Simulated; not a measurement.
Timings for IrPdSi4: PBE and r²SCAN

The system is a crystal of composition IrPdSi4. A run at the r²SCAN level (12 atoms, 8×8×8 k mesh) took 54 s, on 1 thread of an Intel Xeon 6975P-C (Granite Rapids). Every run below took under five minutes.

Cell: 12 atoms, space group I4_1/amd, edges of 7.037 Å, angles of 131.7°, 131.7° and 70.7°, 15.86 Å³ per atom. Single points with forces and stress, computed with an electronic-structure code. Settings: an 8×8×8 k mesh; no spin polarisation. Each run used 1 thread of an Intel Xeon 6975P-C (Granite Rapids).

Method  Basis        Gap (eV)  Pressure (GPa)  Largest force (eV/Å)  Wall time  Notes
PBE     PAW, 420 eV  none      0.0             0.009                 1.7 min    also bands on a path, DOS, populations and fields on a grid
r²SCAN  PAW, 500 eV  none      −3.9            0.048                 54 s

No cost ratio is given, since the runs differ in settings.

The r²SCAN run was launched with:
    dft run input.yaml --threads 1 --pin off --max-ram 2560MiB --backend cpu --events-out ev --progress --plain --runs-dir out

Times are wall-clock times, each measured once on a host shared with other jobs, which makes it rough. The program was a development build of December 2026, and later builds may differ in speed. The results hold for the settings shown, and need not be converged.
